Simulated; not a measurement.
# C6H3FGe at 2 levels of theory: results, times and hardware

C6H3FGe (SMILES [CH][C][C][C][CH+][C+](F)[GeH-2]) has 11 atoms, and is taken here as neutral and with spin multiplicity 1. A run at the r²SCAN-D4/def2-SVP level (145 basis functions) finished in 3.9 s, on 2 threads of an Arm Neoverse V1.

Neighbour distances include: Ge–C 2.00 Å, C–F 1.36 Å, C–C 1.21 to 1.39 Å, Ge–H 1.60 Å. Single points, computed with an electronic-structure code. Each one ran with 2 threads of an Arm Neoverse V1.

| Method | Basis | Energy (hartree) | HOMO–LUMO gap (eV) | Wall time | Notes |
| --- | --- | --- | --- | --- | --- |
| r²SCAN-D4 | def2-SVP (145 functions) | −2406.39703 | 2.17 | 3.9 s | no search from other starts |
| HF | STO-3G (56 functions) | −2375.70285 | – | 0.46 s |  |

No ratio is drawn from the two times, since the runs differ in settings.

The r²SCAN-D4/def2-SVP run was launched with `dft run input.yaml --threads 2 --pin off --max-ram 6090MiB --events-out events.jsonl --progress --plain --runs-dir runs`.

Times are wall-clock times, each measured once on a shared host, where other jobs can slow it. The times of the program are those of a development build of December 2026. Unless noted, its times include a search for a lower state from other starts. Results belong to these settings; their convergence is not shown here.
